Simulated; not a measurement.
Timings for CH5AlO2S: LDA, CCSD(T) and more

CH5AlO2S (SMILES C[O][Al]([OH])[SH]) has 10 atoms, and is taken here as neutral and with spin multiplicity 1. A run at the CCSD(T)/def2-TZVPP level (247 basis functions) finished in 2.2 min, on 4 threads of an Arm Neoverse V1.

Neighbour distances include: Al–S 2.18 Å, Al–O 1.67 to 1.69 Å, C–O 1.40 Å, S–H 1.34 Å. Single points, computed with an electronic-structure code. Hardware for each run: 4 threads of an Arm Neoverse V1.

Method      Basis                       Energy (hartree)  Correlation energy (hartree)  HOMO–LUMO gap (eV)  Dipole (D)  Wall time  Notes
LDA         def2-TZVPP (247 functions)  −828.55592        –                             5.01                –           1.2 s
BLYP-D4     def2-TZVPP (247 functions)  −832.41010        –                             5.00                –           2.0 s
B97M-V      def2-TZVPP (247 functions)  −832.23285        –                             5.69                –           8.0 s
r²SCAN-D4   def2-TZVPP (247 functions)  −832.29106        –                             5.91                1.16        4.4 s      also forces
HSE06-D4    def2-TZVPP (247 functions)  −831.95721        –                             6.49                –           3.1 s
PBE0-D4     def2-TZVPP (247 functions)  −831.98017        –                             7.26                –           2.9 s
r²SCAN0-D4  def2-TZVPP (247 functions)  −832.25573        –                             7.75                –           4.7 s
PBE-QIDH    def2-TZVPP (247 functions)  −831.77945        –                             –                   –           4.8 s      13 frozen orbitals
MP2         def2-QZVPP (461 functions)  −831.22025        −0.97480                      –                   –           19 s       13 frozen orbitals
RPA@PBE     def2-TZVPP (247 functions)  −831.60676        −1.44904                      –                   –           6.5 s      13 frozen orbitals
CCSD(T)     def2-TZVPP (247 functions)  −831.19162        −0.97426                      –                   –           2.2 min    13 frozen orbitals

At the same numerical settings on the same kind of machine, PBE-QIDH/def2-TZVPP took about 4.0 times as long as LDA/def2-TZVPP, RPA@PBE/def2-TZVPP about 5.4 times and CCSD(T)/def2-TZVPP about 110 times. No ratio to LDA/def2-TZVPP is drawn for r²SCAN-D4/def2-TZVPP or MP2/def2-QZVPP, since the runs differ in settings.

The CCSD(T)/def2-TZVPP run was launched with:
    dft run in.yaml --threads 4 --pin off --events-out ev --progress --plain --max-ram 10444MiB

Each time is the wall time of a single run on a shared host, where other jobs can slow it. The program was a development build of December 2026, and later builds may differ in speed. Unless noted, its times include a search for a lower state from other starts. The results hold for the settings shown, and need not be converged.
